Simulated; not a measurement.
# The cost of calculations on K2SnH2OCl4

The system is a periodic cell of composition K2SnH2OCl4. A run at the r²SCAN level (40 atoms, 2×3×3 k mesh) finished in 6.0 min, on 1 thread of an Arm Neoverse V1. Every run below took under ten minutes.

Starting cell: 40 atoms, space group Pnma, edges of 11.923, 9.077 and 8.174 Å, angles of 90°, 22.12 Å³ per atom. Relaxation of the atoms, run with an electronic-structure code. Further output: populations and field gradients. Settings: plane waves to 420 eV with PAW; a 2×3×3 k mesh; no spin polarisation. PBE took 9.4 min on 1 thread of an Arm Neoverse V1. Result: gap 3.58 eV.

Cell: 40 atoms, space group Pnma, edges of 11.923, 9.077 and 8.174 Å, angles of 90°, 22.12 Å³ per atom. Single point with forces, stress, populations and field gradients, run with an electronic-structure code. Settings: plane waves to 500 eV with PAW; a 2×3×3 k mesh; no spin polarisation. r²SCAN took 6.0 min on 1 thread of an Arm Neoverse V1. Result: gap 3.98 eV, pressure −0.1 GPa, largest force 0.501 eV/Å.

The forces show that the atoms are well away from equilibrium.

The r²SCAN run was launched with `dft run input.yaml --threads 1 --pin off --max-ram 3072MiB --backend cpu --events-out ev --progress --plain --runs-dir out`.

Times are wall-clock times, each measured once on a host shared with other jobs, which makes it rough. The program was a development build of December 2026, and later builds may differ in speed. Gaps are read on the k mesh, which can miss the band edges. Results belong to these settings; their convergence is not shown here.
